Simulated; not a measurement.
# HfH2 at 12 levels of theory: results, times and hardware

HfH2 has 3 atoms, and is taken here as neutral and with spin multiplicity 5, which need not be its ground state. A run at the B2PLYP/def2-QZVPP level (141 basis functions) needed 6.5 s, on one NVIDIA H100 GPU and 2 threads of an AMD EPYC 7R13 (Zen 3). Every run below took under a minute.

Neighbour distances: Hf–H 1.96 Å. The geometry need not be a minimum. Single points, run with an electronic-structure code. Settings: unrestricted; core potential.

| Method | Basis | Energy (hartree) | Correlation energy (hartree) | Wall time | Hardware | Notes |
| --- | --- | --- | --- | --- | --- | --- |
| BLYP | def2-SVP (42 functions) | −48.92564 | – | 12 s | 1 thread, Arm Neoverse V2 |  |
| PBE | def2-SVP (42 functions) | −48.96328 | – | 12 s | 1 thread, Arm Neoverse V2 |  |
| r²SCAN | def2-SVP (42 functions) | −48.97288 | – | 29 s | 1 thread, Arm Neoverse V2 |  |
| HF | def2-SVP (42 functions) | −48.39808 | – | 0.87 s | 1 thread, Arm Neoverse V2 |  |
| B3LYP | def2-SVP (42 functions) | −48.96725 | – | 9.0 s | 1 thread, Arm Neoverse V2 |  |
| PBE0 | def2-SVP (42 functions) | −48.92769 | – | 5.5 s | 1 thread, Arm Neoverse V2 |  |
| ωB97M-V | def2-SVP (42 functions) | −48.83141 | – | 27 s | 1 thread, Arm Neoverse V2 |  |
| B2PLYP | def2-SVP (42 functions) | −48.75331 | – | 5.5 s | 1 thread, Arm Neoverse V2 | 4 frozen orbitals |
| B2PLYP | def2-QZVPP (141 functions) | −48.77211 | – | 6.5 s | 1 × NVIDIA H100 + 2 threads, AMD EPYC 7R13 (Zen 3) | 4 frozen orbitals |
| RPA@PBE | def2-SVP (42 functions) | −48.56002 | −0.18062 | 15 s | 1 thread, Arm Neoverse V2 | 4 frozen orbitals |
| CCSD(T) | def2-SVP (42 functions) | −48.47335 | −0.07527 | 13 s | 1 thread, Arm Neoverse V2 | 4 frozen orbitals |

No ratio to PBE/def2-SVP is drawn for the higher levels, because of different hardware or settings or searches for a lower state. The T1 diagnostic reaches 0.095, so coupled cluster is less dependable here than usual.

Another geometry was used too. Neighbour distances: Hf–H 1.96 Å. No bond of normal length joins HfH and H, which come within 6.66 Å. The geometry need not be a minimum. Single points, run with an electronic-structure code. Settings: def2-SVP (42 functions); unrestricted; core potential. Hardware for each run: 1 thread of an Arm Neoverse V1.

| Method | Energy (hartree) | Correlation energy (hartree) | Wall time | Notes |
| --- | --- | --- | --- | --- |
| PBE | −48.94473 | – | 15 s |  |
| MP2 | −48.56780 | −0.14864 | 1.5 s | no frozen orbitals |
| CCSDT(Q) | −48.47400 | −0.05484 | 24 s | 4 frozen orbitals |

No ratio to PBE is drawn for MP2 or CCSDT(Q), because of searches for a lower state.

The B2PLYP/def2-QZVPP run was launched with `dft run in.yaml --threads 2 --pin off --events-out ev --progress --plain --max-ram 24576MiB --backend cuda --devices 0, --max-vram 18GiB`.

Each time is the wall time of a single run on a host shared with other jobs, which makes it rough. Other jobs may have used the GPU too. The program was a development build of December 2026, and later builds may differ in speed. Unless noted, its times include a search for a lower state from other starts. The results hold for the settings shown, and need not be converged.
